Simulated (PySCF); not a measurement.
# How long does PBE0 take for C4H6?

C4H6 has 10 atoms, and is taken here with a charge of −1 and with spin multiplicity 2. A run at the PBE0-D3(BJ)/def2-TZVPP level (208 basis functions) finished in 14 s in PySCF, on 1 thread of an Arm Neoverse V1. Every run below took under a minute.

Neighbour distances: C–C 1.34 to 1.56 Å, C–H 1.09 to 1.10 Å. Single points, run with PySCF 2.14.0 (with in-house routines). Settings: unrestricted; density fitting.
- LC-ωPBE (ma-def2-TZVP, 176 functions): 23 s on 1 thread of an Arm Neoverse V1; energy −155.87398 hartree
- PBE0-D3(BJ) (def2-TZVPP, 208 functions): 14 s on 1 thread of an Arm Neoverse V1; energy −155.75240 hartree
- ωB97X-D3(BJ) (ma-def2-TZVP, 176 functions): 16 s on 1 thread of an AMD EPYC 7R43 (Zen 3); energy −156.06331 hartree

No ratio to LC-ωPBE/ma-def2-TZVP is drawn for PBE0-D3(BJ)/def2-TZVPP or ωB97X-D3(BJ)/ma-def2-TZVP, since the runs differ in hardware or settings. The highest filled level lies above zero in at least one run, where the extra charge is then held only by the finite basis.

Times are wall-clock times, each measured once on a host shared with other jobs, which makes it rough. The results hold for the settings shown, and need not be converged.
